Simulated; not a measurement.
# C6H8P2: results and run times by method

C6H8P2 (SMILES Cc1cpcpc1C) has 16 atoms, and is taken here as neutral and with spin multiplicity 1. A run at the CCSD(T)/def2-SVP level (160 basis functions) finished in 36 s, on 4 threads of an Arm Neoverse V2. Every run below took under a minute.

Neighbour distances: C–P 1.73 to 1.76 Å, C–C 1.40 to 1.51 Å, C–H 1.10 Å. Single points, run with an electronic-structure code. Each one ran with 4 threads of an Arm Neoverse V2.

| Method | Basis | Energy (hartree) | Correlation energy (hartree) | Wall time | Notes |
| --- | --- | --- | --- | --- | --- |
| MP2 | def2-TZVPP (382 functions) | −914.69482 | −1.28394 | 16 s | 16 frozen orbitals |
| CCSD(T) | def2-SVP (160 functions) | −914.08250 | −1.15990 | 36 s | 16 frozen orbitals |

No cost ratio is given, since the runs differ in settings.

Another geometry was used too. Neighbour distances: C–P 1.72 to 1.75 Å, C–C 1.39 to 1.50 Å, C–H 1.09 Å. Single point, run with an electronic-structure code. Settings: def2-SVP (160 functions); no search from other starts. r²SCAN-D4 took 2.2 s on 4 threads of an Arm Neoverse V2. Result: energy −915.57196 hartree.

The CCSD(T)/def2-SVP run was launched with `dft run input.yaml --threads 4 --pin off --max-ram 7830MiB --events-out events.jsonl --progress --plain --runs-dir runs`.

Times are wall-clock times, each measured once on a shared host, where other jobs can slow it. The program was a development build of December 2026, and later builds may differ in speed. Unless noted, its times include a search for a lower state from other starts. The results hold for the settings shown, and need not be converged.
